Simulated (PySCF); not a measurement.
# Timings for CO3Sm: TPSSh and B3LYP

CO3Sm has 5 atoms, and is taken here with a charge of +1 and with spin multiplicity 1. A run at the B3LYP level (89 basis functions) took 3.5 s in PySCF, on 2 threads of an Arm Neoverse V1, building on an earlier run. Every run below took under ten seconds.

Neighbour distances: Sm–O 2.05 Å, Sm–C 2.56 Å, C–O 1.17 to 1.38 Å. Single points with forces, run with PySCF 2.14.0. Settings: Sm lcecp-1-SVP with ECP51, O def2-SVP, C def2-SVP (89 functions); density fitting; 5 f electrons in the core, outside the multiplicity; started from an earlier run. Each run used 2 threads of an Arm Neoverse V1.
- B3LYP: 3.5 s; energy −298.13601 hartree, HOMO–LUMO gap 3.81 eV
- TPSSh: 5.1 s; energy −298.13258 hartree, HOMO–LUMO gap 3.35 eV

No ratio is drawn from the two times, because of a start from an earlier run.

The B3LYP run was launched with `OMP_NUM_THREADS=2 python run.py`.

Each time is the wall time of a single run on a shared host, where other jobs can slow it. Results belong to these settings; their convergence is not shown here.
